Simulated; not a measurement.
The cost of calculations on Cu5H6

Cu5H6 has 11 atoms, and is taken here with a charge of −1 and with spin multiplicity 1. A run at the RPA@PBE/def2-TZVPD level (294 basis functions) needed 30 s, on 4 threads of an Arm Neoverse V1, building on an earlier run.

Neighbour distances: Cu–Cu 2.32 to 2.72 Å, Cu–H 1.53 to 1.69 Å. Single points, computed with an electronic-structure code. Settings: def2-TZVPD (294 functions); no search from other starts; started from an earlier run. Each run used 4 threads of an Arm Neoverse V1.

Method     Energy (hartree)  Correlation energy (hartree)  HOMO–LUMO gap (eV)  Wall time  Notes
PBE-D4     −8205.21506       –                             1.98                10 s       also forces
r²SCAN-D4  −8206.36599       –                             2.15                17 s
BHLYP-D4   −8206.04339       –                             5.20                26 s
PBE0-D4    −8205.16434       –                             3.62                21 s
B2PLYP     −8204.87018       –                             –                   29 s       45 frozen orbitals
MP2        −8200.55743       −2.41184                      –                   20 s       45 frozen orbitals
RPA@PBE    −8200.90428       −3.02035                      –                   30 s       45 frozen orbitals

No ratio to PBE-D4 is drawn for the higher levels, since the runs differ in settings.

The RPA@PBE run was launched with:
    dft run in.yaml --threads 4 --pin off --events-out ev --progress --plain --max-ram 4787MiB

Each time is the wall time of a single run on a shared host, where other jobs can slow it. The times of the program are those of a development build of December 2026. The results hold for the settings shown, and need not be converged.
